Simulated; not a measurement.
# What PBE and CCSD(T) cost for C2H2BS

C2H2BS has 6 atoms, and is taken here as neutral and with spin multiplicity 2. A run at the CCSD(T)/def2-TZVPP level (163 basis functions) finished in 1.7 min, on 2 threads of an Arm Neoverse V2. Every run below took under five minutes.

Neighbour distances: C–S 1.61 Å, B–C 1.34 Å, C–H 1.08 Å, B–H 1.17 Å. Single points, computed with an electronic-structure code. Settings: def2-TZVPP (163 functions); unrestricted. Each run used 2 threads of an Arm Neoverse V2.

| Method | Energy (hartree) | Correlation energy (hartree) | Wall time | Notes |
| --- | --- | --- | --- | --- |
| PBE-D4 | −499.99142 | – | 5.5 s |  |
| r²SCAN-D4 | −500.20712 | – | 12 s |  |
| B3LYP-D4 | −500.32294 | – | 6.5 s |  |
| PBE0-D4 | −500.02041 | – | 5.5 s |  |
| ωB97M-V | −500.21583 | – | 18 s |  |
| CCSD(T) | −499.56320 | −0.59540 | 1.7 min | 8 frozen orbitals |

No ratio to PBE-D4 is drawn for the higher levels, because of different settings or searches for a lower state. ⟨S²⟩ of the unrestricted determinant reaches 1.55, against 0.75 for a pure spin state. The T1 diagnostic reaches 0.057, so coupled cluster is less dependable here than usual.

The CCSD(T) run was launched with `dft run in.yaml --threads 2 --pin off --events-out ev --progress --plain --max-ram 4352MiB`.

Times are wall-clock times, each measured once on a host shared with other jobs, which makes it rough. The program was a development build of December 2026, and later builds may differ in speed. Unless noted, its times include a search for a lower state from other starts. Results belong to these settings; their convergence is not shown here.
